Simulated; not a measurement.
# Zr7O15F: results and run times by method

The system is a supercell of composition Zr7O15F. A run at the HSE06 level (23 atoms, 1×1×1 shifted k mesh) needed 59 s, on one NVIDIA H100 GPU and 2 threads of an AMD EPYC 7R13 (Zen 3), building on an earlier run.

Cell: 23 atoms, edges of 7.357 Å, angles of 121°, 121° and 88.2°, 12.05 Å³ per atom. Single points with forces, run with an electronic-structure code. Settings: a 1×1×1 shifted k mesh; spin-polarised; total moment held. Each run used one NVIDIA H100 GPU and 2 threads of an AMD EPYC 7R13 (Zen 3).
- PBE (plane waves to 550 eV with PAW): 15 s; gap 0.50 eV, largest force 0.007 eV/Å, net moment 3.00 μB
- r²SCAN (plane waves to 500 eV with PAW): 28 s; gap 1.13 eV, largest force 0.520 eV/Å, net moment 3.00 μB
- HSE06 (plane waves to 420 eV with PAW; started from an earlier run; also populations, field gradients and analysis of states): 59 s; gap 2.39 eV, largest force 1.022 eV/Å, net moment 3.00 μB

No ratio to PBE is drawn for r²SCAN or HSE06, since the runs differ in settings.

Each time is the wall time of a single run on a host shared with other jobs, which makes it rough. Other jobs may have used the GPU too. The times of the program are those of a development build of December 2026. With spin, its times can include a search for a lower state. Gaps lie between the cell's highest filled and lowest empty level on the k mesh. The 1×1×1 mesh is coarse, and a denser one would cost more. The results hold for the settings shown, and need not be converged.
